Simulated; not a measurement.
# What r²SCAN and CCSD(T) cost for C2H7GaO3

C2H7GaO3 has 13 atoms, and is taken here as neutral and with spin multiplicity 1. A run at the CCSD(T)/def2-SVP level (137 basis functions) finished in 54 s, on 2 threads of an Arm Neoverse V2. Every run below took under a minute.

Neighbour distances include: Ga–O 1.79 to 2.23 Å, Ga–C 1.99 Å, C–O 1.45 Å, C–C 1.52 Å. Single points, computed with an electronic-structure code. Each one ran with 2 threads of an Arm Neoverse V2.

| Method | Basis | Energy (hartree) | Correlation energy (hartree) | Wall time | Notes |
| --- | --- | --- | --- | --- | --- |
| MP2 | def2-TZVPP (301 functions) | −2229.15395 | −1.30544 | 13 s | 14 frozen orbitals |
| CCSD(T) | def2-SVP (137 functions) | −2228.34740 | −1.12121 | 54 s | 14 frozen orbitals |

No ratio is drawn from the two times, since the runs differ in settings.

Another geometry was used too. Neighbour distances include: Ga–O 1.74 to 2.32 Å, Ga–C 2.07 Å, C–O 1.43 Å, C–C 1.52 Å. Single point, run with an electronic-structure code. Settings: def2-SVP (137 functions); no search from other starts. r²SCAN-D4 took 3.6 s on 2 threads of an Arm Neoverse V2. Result: energy −2230.35673 hartree, HOMO–LUMO gap 6.56 eV.

The CCSD(T)/def2-SVP run was launched with `dft run input.yaml --threads 2 --pin off --max-ram 6090MiB --events-out events.jsonl --progress --plain --runs-dir runs`.

Times are wall-clock times, each measured once on a shared host, where other jobs can slow it. The times of the program are those of a development build of December 2026. Unless noted, its times include a search for a lower state from other starts. The results hold for the settings shown, and need not be converged.
